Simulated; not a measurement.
# The cost of calculations on C3H8Te

C3H8Te (SMILES CCC[TeH]) has 12 atoms, and is taken here as neutral and with spin multiplicity 1. A run at the CCSD(T)/def2-TZVPP level (255 basis functions) took 4.1 min, on 4 threads of an Arm Neoverse V2.

Neighbour distances: C–Te 2.16 Å, C–C 1.52 Å, Te–H 1.66 Å, C–H 1.09 to 1.10 Å. Single points, run with an electronic-structure code. Settings: core potential. Each run used 4 threads of an Arm Neoverse V2.

| Method | Basis | Energy (hartree) | Correlation energy (hartree) | HOMO–LUMO gap (eV) | Dipole (D) | Wall time | Notes |
| --- | --- | --- | --- | --- | --- | --- | --- |
| PBE-D4 | def2-TZVPP (255 functions) | −387.02170 | – | 3.59 | 1.49 | 2.6 s | also forces |
| r²SCAN-D4 | def2-TZVPP (255 functions) | −387.22418 | – | 4.04 | 1.57 | 5.0 s | also forces |
| B3LYP-D4 | def2-TZVPP (255 functions) | −387.30869 | – | 5.01 | 1.46 | 4.7 s | also forces |
| PBE0-D4 | def2-TZVPP (255 functions) | −387.06376 | – | 5.46 | – | 3.0 s |  |
| ωB97X-V | def2-TZVPP (255 functions) | −387.14688 | – | 9.68 | – | 8.0 s |  |
| B2PLYP | def2-TZVPP (255 functions) | −386.89974 | – | – | – | 6.5 s | 7 frozen orbitals |
| MP2 | def2-QZVPP (493 functions) | −386.50264 | −1.19668 | – | – | 25 s | 7 frozen orbitals |
| CCSD(T) | def2-TZVPP (255 functions) | −386.35200 | −1.05375 | – | – | 4.1 min | 7 frozen orbitals |

With matching settings and hardware, r²SCAN-D4/def2-TZVPP took about 1.9 times as long as PBE-D4/def2-TZVPP, and B3LYP-D4/def2-TZVPP about 1.8 times. No ratio to PBE-D4/def2-TZVPP is drawn for the other higher levels, since the runs differ in settings.

The CCSD(T)/def2-TZVPP run was launched with `dft run in.yaml --threads 4 --pin off --events-out ev --progress --plain --max-ram 10444MiB`.

Each time is the wall time of a single run on a shared host, where other jobs can slow it. The times of the program are those of a development build of December 2026. Unless noted, its times include a search for a lower state from other starts. The results hold for the settings shown, and need not be converged.
